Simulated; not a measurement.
# What HF and r²SCAN cost for C2H8BeSi

C2H8BeSi (SMILES [BeH][CH](C)[SiH3]) has 12 atoms, and is taken here as neutral and with spin multiplicity 1. A run at the r²SCAN-D4/def2-SVP level (95 basis functions) took 1.9 s, on 2 threads of an Arm Neoverse V1.

Neighbour distances include: Si–C 1.90 Å, C–C 1.55 Å, Be–C 1.70 Å, Si–H 1.47 Å. Single points, run with an electronic-structure code. Each run used 2 threads of an Arm Neoverse V1.
- r²SCAN-D4 (def2-SVP, 95 functions; no search from other starts): 1.9 s; energy −384.97184 hartree
- HF (STO-3G, 32 functions): 0.12 s; energy −379.49631 hartree

No cost ratio is given, since the runs differ in settings.

The r²SCAN-D4/def2-SVP run was launched with `dft run input.yaml --threads 2 --pin off --max-ram 4350MiB --events-out events.jsonl --progress --plain --runs-dir runs`.

Times are wall-clock times, each measured once on a shared host, where other jobs can slow it. The times of the program are those of a development build of December 2026. Unless noted, its times include a search for a lower state from other starts. Results belong to these settings; their convergence is not shown here.
